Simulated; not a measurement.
# How long does CCSD(T) take for CH3AlN?

CH3AlN has 6 atoms, and is taken here with a charge of −1 and with spin multiplicity 1. A run at the CCSD(T)/def2-TZVPPD level (173 basis functions) finished in 20 s, on 2 threads of an Arm Neoverse V2. Every run below took under a minute.

Neighbour distances: Al–N 1.82 Å, C–N 1.25 Å, Al–H 1.68 Å, C–H 1.11 Å. Single points, run with an electronic-structure code. Settings: def2-TZVPPD (173 functions). Hardware for each run: 2 threads of an Arm Neoverse V2.

| Method | Energy (hartree) | Correlation energy (hartree) | HOMO–LUMO gap (eV) | Wall time | Notes |
| --- | --- | --- | --- | --- | --- |
| PBE-D4 | −336.87448 | – | – | 1.4 s |  |
| r²SCAN-D4 | −337.03825 | – | – | 2.5 s |  |
| B3LYP-D4 | −337.16010 | – | – | 1.9 s |  |
| PBE0-D4 | −336.89382 | – | 3.42 | 1.6 s |  |
| ωB97M-V | −337.06181 | – | – | 6.5 s |  |
| CCSD(T) | −336.48975 | −0.50362 | – | 20 s | 7 frozen orbitals |

On like hardware and at like settings, r²SCAN-D4 took about 1.9 times as long as PBE-D4, ωB97M-V about 4.8 times and CCSD(T) about 14 times. The highest filled level lies above zero in at least one run, where the extra charge is then held only by the finite basis.

The CCSD(T) run was launched with `dft run in.yaml --threads 2 --pin off --events-out ev --progress --plain --max-ram 4352MiB`.

Each time is the wall time of a single run on a host shared with other jobs, which makes it rough. The times of the program are those of a development build of December 2026. Unless noted, its times include a search for a lower state from other starts. The results hold for the settings shown, and need not be converged.
